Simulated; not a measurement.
# SiNH4O at 6 levels of theory: results, times and hardware

SiNH4O (SMILES N[SiH2][O-]) has 7 atoms, and is taken here with a charge of −1 and with spin multiplicity 1. A run at the CCSD(T)/def2-SVPD level (99 basis functions) finished in 11 s, on 1 thread of an AMD EPYC (Zen 3).

Neighbour distances: Si–O 1.61 Å, Si–N 1.82 Å, Si–H 1.54 Å, N–H 1.03 Å. Single points, run with an electronic-structure code. Hardware for each run: 1 thread of an AMD EPYC (Zen 3).

| Method | Basis | Energy (hartree) | Correlation energy (hartree) | HOMO–LUMO gap (eV) | Wall time | Notes |
| --- | --- | --- | --- | --- | --- | --- |
| PBE0 | def2-TZVPD (156 functions) | −421.76424 | – | 5.40 | 5.4 s | also forces |
| MP2 | def2-TZVPPD (193 functions) | −421.32061 | −0.61363 | – | 6.0 s | 7 frozen orbitals |
| CCSD(T) | def2-SVPD (99 functions) | −420.99905 | −0.55333 | – | 11 s | 7 frozen orbitals |

No ratio to PBE0/def2-TZVPD is drawn for MP2/def2-TZVPPD or CCSD(T)/def2-SVPD, since the runs differ in settings.

Neighbour distances at the start: Si–O 1.53 Å, Si–N 1.79 Å, Si–H 1.50 to 1.53 Å, N–H 1.01 Å. Geometry optimisations, computed with an electronic-structure code. Settings: def2-SVP (66 functions).

| Method | Energy (hartree) | Wall time | Hardware | Notes |
| --- | --- | --- | --- | --- |
| LDA | −419.56778 | 22 s | 1 thread, Arm Neoverse V1 | no search from other starts |
| B3LYP | −421.76552 | 85 s | 1 thread, AMD EPYC (Zen 3) |  |

No cost ratio is given, since the runs differ in hardware and settings.

Neighbour distances: Si–O 1.53 Å, Si–N 1.79 Å, Si–H 1.50 to 1.53 Å, N–H 1.01 Å. Single point, run with an electronic-structure code. Settings: def2-SVPD (99 functions); no search from other starts. r²SCAN-D4 took 2.5 s on 1 thread of an AMD EPYC (Zen 3). Result: energy −421.68095 hartree.

The CCSD(T)/def2-SVPD run was launched with `dft run input.yaml --threads 1 --pin off --max-ram 2610MiB --events-out events.jsonl --progress --plain --runs-dir runs`.

Each time is the wall time of a single run on a host shared with other jobs, which makes it rough. The program was a development build of December 2026, and later builds may differ in speed. Unless noted, its times include a search for a lower state from other starts. Results belong to these settings; their convergence is not shown here.
